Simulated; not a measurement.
# How long does HSE06 take for SrGa63O96?

The system is a supercell of composition SrGa63O96 with a charge of −1 per cell. A run at the HSE06 level (160 atoms, 1×1×1 k mesh) finished in 41 s, on one NVIDIA H100 GPU and 4 threads of an AMD EPYC 7R13 (Zen 3), building on an earlier run. Every run below took under a minute.

Cell: 160 atoms, edges of 12.456, 12.333 and 11.754 Å, angles of 90°, 103.7° and 90°, 10.96 Å³ per atom. Single points with forces, run with an electronic-structure code. Settings: a 1×1×1 k mesh; no spin polarisation. Hardware for each run: one NVIDIA H100 GPU and 4 threads of an AMD EPYC 7R13 (Zen 3).

| Method | Basis | Gap (eV) | Largest force (eV/Å) | Wall time | Notes |
| --- | --- | --- | --- | --- | --- |
| PBE | PAW (an earlier set), 420 eV | 1.98 | 0.010 | 5.0 s | started from an earlier run |
| r²SCAN | PAW (an earlier set), 500 eV | 2.59 | 0.394 | 8.7 s |  |
| HSE06 | PAW (an earlier set), 420 eV | 3.73 | 0.385 | 41 s | started from an earlier run; also populations and analysis of states |

No ratio to PBE is drawn for r²SCAN or HSE06, since the runs differ in settings. The gap is 1.75 eV wider with HSE06 than with PBE.

Each time is the wall time of a single run on a shared host, where other jobs can slow it. Other jobs may have used the GPU too. The program was a development build of December 2026, and later builds may differ in speed. Gaps lie between the cell's highest filled and lowest empty level on the k mesh. Results belong to these settings; their convergence is not shown here.
